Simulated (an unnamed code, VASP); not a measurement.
# TiO2 at 2 levels of theory: results, times and hardware

The system is a periodic cell of composition TiO2. A relaxation of cell and atoms at the r²SCAN level (6 atoms, 5×5×7 shifted k mesh) finished in the unnamed code, on 2 threads of an Arm Neoverse V1, building on an earlier run.

Starting cell: 6 atoms, space group P1, edges of 5.436, 5.452 and 5.384 Å, angles of 139.4°, 140.4° and 56.9°, 10.98 Å³ per atom. Relaxation of cell and atoms, computed with the unnamed code. Further output: DOS, populations and fields on a grid. Settings: plane waves to 500 eV with PAW; a 5×5×7 shifted k mesh; spin-polarised; started from an earlier run. Result: relaxed volume 11.40 Å³/atom, gap 2.65 eV.

The cell is the same as at the start above. Single points with forces, stress and populations, run with VASP 6.6.1. Settings: a 5×5×7 shifted k mesh; spin-polarised.

| Method | Basis | Gap (eV) | Pressure (GPa) | Largest force (eV/Å) | Wall time | Hardware | Notes |
| --- | --- | --- | --- | --- | --- | --- | --- |
| LDA | PAW (O, Ti_sv), 600 eV | 2.04 | 31.6 | 9.259 | 14 min | 1 MPI rank, Intel Xeon Platinum 8375C (Ice Lake) |  |
| r²SCAN | PAW (O, Ti_sv), 520 eV | 2.58 | 40.9 | 9.917 | 64 min | 1 MPI rank, Intel Xeon Platinum 8259CL (Cascade Lake) | also fields on a grid |

No ratio is drawn from the two times, since the runs differ in hardware and settings. The forces show that the atoms are well away from equilibrium. The time of r²SCAN includes a first step with PBE, which took 15 min.

The r²SCAN (unnamed code) run was launched with `dft run input.yaml --threads 2 --pin off --max-ram 4096MiB --backend cpu --events-out ev --progress --plain --runs-dir out`.

Times are wall-clock times, each measured once on a shared host, where other jobs can slow it. Gaps are read on the k mesh, which can miss the band edges. Some runs may not have reached the lowest state. The results hold for the settings shown, and need not be converged.
